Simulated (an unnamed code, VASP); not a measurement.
# Ga2SbP3: results and run times by method

The system is a crystal of composition Ga2SbP3. A relaxation of cell and atoms at the r²SCAN+rVV10 level (6 atoms, 6×6×4 k mesh) took 12 min in VASP, with 1 MPI rank on an Intel Xeon 6975P-C (Granite Rapids).

Starting cell: 6 atoms, space group P-6m2, edges of 4.745, 4.745 and 5.511 Å, angles of 90°, 90° and 120°, 17.91 Å³ per atom. Relaxation of cell and atoms, run with VASP 6.6.1. Settings: plane waves to 600 eV with PAW (Ga_d, P, Sb); a 6×6×4 k mesh; no spin polarisation. r²SCAN+rVV10 took 12 min with 1 MPI rank on an Intel Xeon 6975P-C (Granite Rapids). Result: relaxed volume 18.35 Å³/atom, no gap.

The time of r²SCAN+rVV10 includes a first step with PBE, which took 25 s.

Starting cell: 6 atoms, space group P-6m2, edges of 4.438, 4.438 and 7.324 Å, angles of 90°, 90° and 120°, 20.82 Å³ per atom. Relaxation of cell and atoms, computed with the unnamed code. Settings: plane waves to 420 eV with PAW; a 6×6×4 k mesh; no spin polarisation; PBE. Result: relaxed volume 20.73 Å³/atom, no gap.

Each step of the r²SCAN+rVV10 run was launched with `mpirun -np 1 vasp_std > vasp.out`.

Each time is the wall time of a single run on a host shared with other jobs, which makes it rough. The unnamed code was a development build of December 2026. Results belong to these settings; their convergence is not shown here.
